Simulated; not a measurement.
# What PBEsol and HSE06 cost for Zn47HO48

The system is a supercell of composition Zn47HO48 with a charge of −1 per cell. A run at the HSE06 level (96 atoms, 1×1×1 shifted k mesh) took 54 s, on one NVIDIA GB300 GPU and 8 threads of an Arm Neoverse V2. Every run below took under a minute.

Cell: 96 atoms, edges of 9.690, 11.189 and 10.429 Å, angles of 90°, 11.78 Å³ per atom. Single point with forces, populations and analysis of states, computed with an electronic-structure code. Settings: plane waves to 420 eV with PAW; a 1×1×1 shifted k mesh; no spin polarisation; symmetry off. HSE06 took 54 s on one NVIDIA GB300 GPU and 8 threads of an Arm Neoverse V2. Result: gap 3.25 eV, largest force 0.805 eV/Å.

The forces show that the atoms are well away from equilibrium.

Starting cell: 96 atoms, edges of 9.690, 11.189 and 10.429 Å, angles of 90°, 11.78 Å³ per atom. Its atoms' positions may differ from those above. Relaxation of the atoms, computed with an electronic-structure code. Further output: populations. Settings: plane waves to 420 eV with PAW; a 1×1×1 shifted k mesh; no spin polarisation; symmetry off. PBEsol took 19 s on one NVIDIA GB300 GPU and 8 threads of an Arm Neoverse V2. Result: gap 1.61 eV.

The HSE06 run was launched with `dft run in.yaml --threads 8 --pin off --max-ram 118750MiB --runs-dir r --events-out ev --progress --plain --backend cuda --devices 0,`.

Times are wall-clock times, each measured once on a host shared with other jobs, which makes it rough. Other jobs may have used the GPU too. The program was a development build of December 2026, and later builds may differ in speed. Gaps lie between the cell's highest filled and lowest empty level on the k mesh. The results hold for the settings shown, and need not be converged.
